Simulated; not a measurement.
# How long does HSE06 take for Hf16CO31?

The system is a supercell of composition Hf16CO31. A run at the HSE06 level (48 atoms, 1×1×1 shifted k mesh) took 50 s, on one NVIDIA H100 GPU and 4 threads of an AMD EPYC 7R13 (Zen 3). Every run below took under a minute.

Cell: 48 atoms, edges of 10.192, 10.353 and 5.271 Å, angles of 90°, 99.6° and 90°, 11.42 Å³ per atom. Single points with forces, populations and analysis of states, run with an electronic-structure code. Settings: a 1×1×1 shifted k mesh; no spin polarisation; symmetry off. Each one ran with one NVIDIA H100 GPU and 4 threads of an AMD EPYC 7R13 (Zen 3).
- r²SCAN (plane waves to 500 eV with PAW): 20 s; gap 2.36 eV, largest force 0.379 eV/Å
- HSE06 (plane waves to 420 eV with PAW): 50 s; gap 3.27 eV, largest force 0.235 eV/Å

No ratio is drawn from the two times, since the runs differ in settings. At one k point in this cell, the results of HSE06 may be off.

The HSE06 run was launched with `dft run in.yaml --threads 4 --pin off --max-ram 61750MiB --runs-dir r --events-out ev --progress --plain --backend cuda --devices 0, --max-vram 37GiB`.

Each time is the wall time of a single run on a host shared with other jobs, which makes it rough. Other jobs may have used the GPU too. The program was a development build of December 2026, and later builds may differ in speed. Gaps lie between the cell's highest filled and lowest empty level on the k mesh. The 1×1×1 mesh is coarse, and a denser one would cost more. Results belong to these settings; their convergence is not shown here.
